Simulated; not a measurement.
# C4H3FN2O2: results and run times by method

C4H3FN2O2 (SMILES CC(=O)c1nnc(F)o1) has 12 atoms, and is taken here as neutral and with spin multiplicity 1. A run at the r²SCAN-D4/def2-SVP level (141 basis functions) took 2.1 s, on 4 threads of an Arm Neoverse V1. Every run below took under ten seconds.

Neighbour distances include: C–F 1.30 Å, C–O 1.20 to 1.36 Å, N–N 1.34 Å, C–N 1.29 to 1.30 Å. Single points, computed with an electronic-structure code. Each run used 4 threads of an Arm Neoverse V1.
- r²SCAN-D4 (def2-SVP, 141 functions; no search from other starts): 2.1 s; energy −513.33098 hartree
- HF (STO-3G, 48 functions): 0.22 s; energy −504.52132 hartree

No cost ratio is given, since the runs differ in settings.

The r²SCAN-D4/def2-SVP run was launched with `dft run input.yaml --threads 4 --pin off --max-ram 7830MiB --events-out events.jsonl --progress --plain --runs-dir runs`.

Each time is the wall time of a single run on a host shared with other jobs, which makes it rough. The program was a development build of December 2026, and later builds may differ in speed. Unless noted, its times include a search for a lower state from other starts. Results belong to these settings; their convergence is not shown here.
